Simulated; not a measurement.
# C2H3AlF at 2 levels of theory: results, times and hardware

C2H3AlF (SMILES C#[C][AlH2-][F]) has 7 atoms, and is taken here with a charge of −1 and with spin multiplicity 3, which need not be its ground state. A run at the PBE0/def2-TZVPD level (184 basis functions) needed 14 s, on 2 threads of an Intel Xeon 6975P-C (Granite Rapids).

Neighbour distances include: Al–F 1.74 Å, Al–C 2.00 Å, C–C 1.23 Å, Al–H 1.63 Å. Single point, run with an electronic-structure code. Settings: def2-TZVPD (184 functions); unrestricted. PBE0 took 14 s on 2 threads of an Intel Xeon 6975P-C (Granite Rapids). Result: energy −419.94735 hartree.

Another geometry was used too. Neighbour distances include: Al–F 1.70 Å, Al–C 2.02 Å, C–C 1.21 Å, Al–H 1.60 Å. Single point, computed with an electronic-structure code. Settings: def2-SVPD (111 functions); unrestricted; no search from other starts. r²SCAN-D4 took 7.5 s on 2 threads of an Intel Xeon 6975P-C (Granite Rapids). Result: energy −419.84905 hartree.

The highest filled level lies above zero in at least one run, where the extra charge is then held only by the finite basis.

The PBE0/def2-TZVPD run was launched with `dft run input.yaml --threads 2 --pin off --max-ram 4350MiB --events-out events.jsonl --progress --plain --runs-dir runs`.

Each time is the wall time of a single run on a host shared with other jobs, which makes it rough. The program was a development build of December 2026, and later builds may differ in speed. Unless noted, its times include a search for a lower state from other starts. Results belong to these settings; their convergence is not shown here.
